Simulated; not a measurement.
# What PBE and HSE06 cost for NaSi63C64

The system is a supercell of composition NaSi63C64. A run at the HSE06 level (128 atoms, 1×1×1 shifted k mesh) took 65 s, on one NVIDIA H100 GPU and 4 threads of an AMD EPYC 7R13 (Zen 3), building on an earlier run. Every run below took under five minutes.

Cell: 128 atoms, edges of 12.388 Å, angles of 60°, 10.50 Å³ per atom. Single points with forces, run with an electronic-structure code. Settings: spin-polarised; total moment held. Each run used one NVIDIA H100 GPU and 4 threads of an AMD EPYC 7R13 (Zen 3).

| Method | Basis | k mesh | Gap (eV) | Largest force (eV/Å) | Net moment (μB) | Wall time | Notes |
| --- | --- | --- | --- | --- | --- | --- | --- |
| PBE | PAW (an earlier set), 420 eV | 1×1×1 shifted | 0.51 | 0.004 | 1.00 | 5.7 s | started from an earlier run |
| r²SCAN | PAW (an earlier set), 500 eV | 2×2×2 shifted | 0.48 | 0.162 | 1.00 | 9.2 s |  |
| HSE06 | PAW (an earlier set), 420 eV | 1×1×1 shifted | – | 0.283 | – | 65 s | started from an earlier run; also populations, field gradients and analysis of states |

No ratio to PBE is drawn for r²SCAN or HSE06, since the runs differ in settings. At one k point in this cell, the results of HSE06 may be off.

Each time is the wall time of a single run on a shared host, where other jobs can slow it. Other jobs may have used the GPU too. The times of the program are those of a development build of December 2026. With spin, its times can include a search for a lower state. Gaps lie between the cell's highest filled and lowest empty level on the k mesh. Results belong to these settings; their convergence is not shown here.
